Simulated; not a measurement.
# How long does B3LYP take for CH6BClOSi?

CH6BClOSi has 11 atoms, and is taken here with a charge of +1 and with spin multiplicity 2. A run at the B3LYP/6-31G* level (95 basis functions) took 47 s, on 1 thread of an Arm Neoverse V2.

Neighbour distances include: B–Cl 1.79 Å, Si–O 1.66 Å, B–O 1.34 Å, B–C 1.56 Å. Single points, computed with an electronic-structure code. Settings: unrestricted. Hardware for each run: 1 thread of an Arm Neoverse V2.

| Method | Basis | Energy (hartree) | Wall time |
| --- | --- | --- | --- |
| HF | 3-21G (65 functions) | −884.57730 | 9.3 s |
| B3LYP | 6-31G* (95 functions) | −891.22836 | 47 s |

No ratio is drawn from the two times, since the runs differ in settings.

The B3LYP/6-31G* run was launched with `dft run in.yaml --threads 1 --pin off --max-ram 2610MiB --events-out events.jsonl --progress --plain --runs-dir runs`.

Each time is the wall time of a single run on a shared host, where other jobs can slow it. The times of the program are those of a development build of December 2026. Unless noted, its times include a search for a lower state from other starts. Results belong to these settings; their convergence is not shown here.
